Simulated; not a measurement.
# What HF and r²SCAN cost for LiSiH3Se

LiSiH3Se has 6 atoms, and is taken here as neutral and with spin multiplicity 1. A run at the r²SCAN-D4/def2-SVP level (74 basis functions) needed 1.1 s, on 2 threads of an Arm Neoverse V2. Every run below took under ten seconds.

Neighbour distances include: Si–Se 2.26 Å, Li–Se 2.66 Å, Li–Si 2.58 Å, Se–H 1.45 Å. Single points, computed with an electronic-structure code. Each one ran with 2 threads of an Arm Neoverse V2.

| Method | Basis | Energy (hartree) | Wall time | Notes |
| --- | --- | --- | --- | --- |
| r²SCAN-D4 | def2-SVP (74 functions) | −2699.86108 | 1.1 s | no search from other starts |
| HF | STO-3G (35 functions) | −2668.20176 | 0.12 s |  |

No cost ratio is given, since the runs differ in settings.

The r²SCAN-D4/def2-SVP run was launched with `dft run input.yaml --threads 2 --pin off --max-ram 4350MiB --events-out events.jsonl --progress --plain --runs-dir runs`.

Times are wall-clock times, each measured once on a host shared with other jobs, which makes it rough. The program was a development build of December 2026, and later builds may differ in speed. Unless noted, its times include a search for a lower state from other starts. The results hold for the settings shown, and need not be converged.
